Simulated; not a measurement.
How long does B3LYP take for C2H9NO2Si?

C2H9NO2Si (SMILES CO[SiH](N)OC) has 15 atoms, and is taken here as neutral and with spin multiplicity 1. A geometry optimisation at the B3LYP/cc-pVDZ level (133 basis functions) needed 81 s, on 4 threads of an Arm Neoverse V1. Every run below took under five minutes.

Neighbour distances include: Si–O 1.63 Å, Si–N 1.72 Å, C–O 1.40 Å, Si–H 1.46 Å. Single points, run with an electronic-structure code. Each one ran with 4 threads of an Intel Xeon Platinum 8488C (Sapphire Rapids).

Method     Basis                     Energy (hartree)  Wall time  Notes
r²SCAN-D4  def2-SVP (133 functions)  −575.91811        1.3 s      no search from other starts
HF         STO-3G (43 functions)     −567.13059        0.18 s

No ratio is drawn from the two times, since the runs differ in settings.

Neighbour distances at the start include: Si–O 1.67 to 1.68 Å, Si–N 1.77 Å, C–O 1.43 Å, Si–H 1.46 Å. Geometry optimisation, run with an electronic-structure code. Settings: cc-pVDZ (133 functions). B3LYP took 81 s on 4 threads of an Arm Neoverse V1. Result: energy −576.43100 hartree, dipole 0.70 D.

The B3LYP/cc-pVDZ run was launched with:
    dft run input.yaml --threads 4 --pin off --max-ram 5120MiB --backend cpu --events-out ev --progress --plain --runs-dir out

Each time is the wall time of a single run on a shared host, where other jobs can slow it. The program was a development build of December 2026, and later builds may differ in speed. Unless noted, its times include a search for a lower state from other starts. Results belong to these settings; their convergence is not shown here.
